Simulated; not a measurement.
# CHClFNO2Zr at 8 levels of theory: results, times and hardware

CHClFNO2Zr has 8 atoms, and is taken here with a charge of +1 and with spin multiplicity 2. A run at the CCSD(T)/def2-TZVPP level (267 basis functions) needed 1.9 min, on one NVIDIA H100 GPU and 2 threads of an AMD EPYC 7R13 (Zen 3). Every run below took under five minutes.

Neighbour distances include: Zr–Cl 2.35 Å, Zr–F 1.90 Å, Zr–O 1.89 Å, Zr–N 2.03 Å. Single points, run with an electronic-structure code. Settings: unrestricted; core potential.

| Method | Basis | Energy (hartree) | Correlation energy (hartree) | Wall time | Hardware | Notes |
| --- | --- | --- | --- | --- | --- | --- |
| PBE-D4 | def2-TZVPP (267 functions) | −850.59010 | – | 31 s | 2 threads, AMD EPYC 7R13 (Zen 3) |  |
| r²SCAN-D4 | def2-TZVPP (267 functions) | −850.93840 | – | 81 s | 2 threads, AMD EPYC 7R13 (Zen 3) |  |
| B3LYP-D4 | def2-TZVPP (267 functions) | −851.13280 | – | 64 s | 2 threads, AMD EPYC 7R13 (Zen 3) |  |
| PBE0-D4 | def2-TZVPP (267 functions) | −850.56577 | – | 57 s | 2 threads, AMD EPYC 7R13 (Zen 3) |  |
| ωB97M-V | def2-TZVPP (267 functions) | −850.88446 | – | 2.3 min | 2 threads, AMD EPYC 7R13 (Zen 3) |  |
| B2PLYP | def2-TZVPP (267 functions) | −850.65621 | – | 93 s | 2 threads, AMD EPYC 7R13 (Zen 3) | 10 frozen orbitals |
| MP2 | def2-QZVPP (466 functions) | −849.91652 | −1.66789 | 39 s | 1 × NVIDIA H100 + 2 threads, AMD EPYC 7R13 (Zen 3) | 10 frozen orbitals |
| CCSD(T) | def2-TZVPP (267 functions) | −849.83286 | −1.61663 | 1.9 min | 1 × NVIDIA H100 + 2 threads, AMD EPYC 7R13 (Zen 3) | 10 frozen orbitals |

No ratio to PBE-D4/def2-TZVPP is drawn for the higher levels, because of different hardware or settings or searches for a lower state. ⟨S²⟩ of the unrestricted determinant reaches 0.91, against 0.75 for a pure spin state.

The CCSD(T)/def2-TZVPP run was launched with `dft run in.yaml --threads 2 --pin off --events-out ev --progress --plain --max-ram 32768MiB --backend cuda --devices 0, --max-vram 18GiB`.

Each time is the wall time of a single run on a host shared with other jobs, which makes it rough. Other jobs may have used the GPU too. The program was a development build of December 2026, and later builds may differ in speed. Unless noted, its times include a search for a lower state from other starts. The results hold for the settings shown, and need not be converged.
